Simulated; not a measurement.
How long does r²SCAN take for RbAu?

The system is a crystal of composition RbAu. A relaxation of cell and atoms at the r²SCAN+rVV10 level (2 atoms, 6×6×6 k mesh) took 14 s, on 2 threads of an Arm Neoverse V2. Every run below took under a minute.

Starting cell: 2 atoms, space group Fm-3m, edges of 4.853 Å, angles of 60°, 40.41 Å³ per atom. Relaxation of cell and atoms, computed with an electronic-structure code. Further output: fields on a grid. Settings: plane waves to 500 eV with PAW; a 6×6×6 k mesh; no spin polarisation. r²SCAN+rVV10 took 14 s on 2 threads of an Arm Neoverse V2. Result: relaxed volume 40.08 Å³/atom, gap 2.35 eV.

Starting cell: 2 atoms, space group Fm-3m, edges of 4.613 Å, angles of 60°, 34.71 Å³ per atom. Relaxation of cell and atoms, run with an electronic-structure code. Settings: plane waves to 420 eV with PAW; a 4×4×4 k mesh; no spin polarisation. PBE took 4.0 s on 1 thread of an Arm Neoverse V2. Result: relaxed volume 44.72 Å³/atom, gap 2.30 eV.

The r²SCAN+rVV10 run was launched with:
    dft run input.yaml --threads 2 --pin off --max-ram 2211MiB --backend cpu --events-out ev --progress --plain --runs-dir out

Each time is the wall time of a single run on a shared host, where other jobs can slow it. The times of the program are those of a development build of December 2026. Gaps are read on the k mesh, which can miss the band edges. Results belong to these settings; their convergence is not shown here.
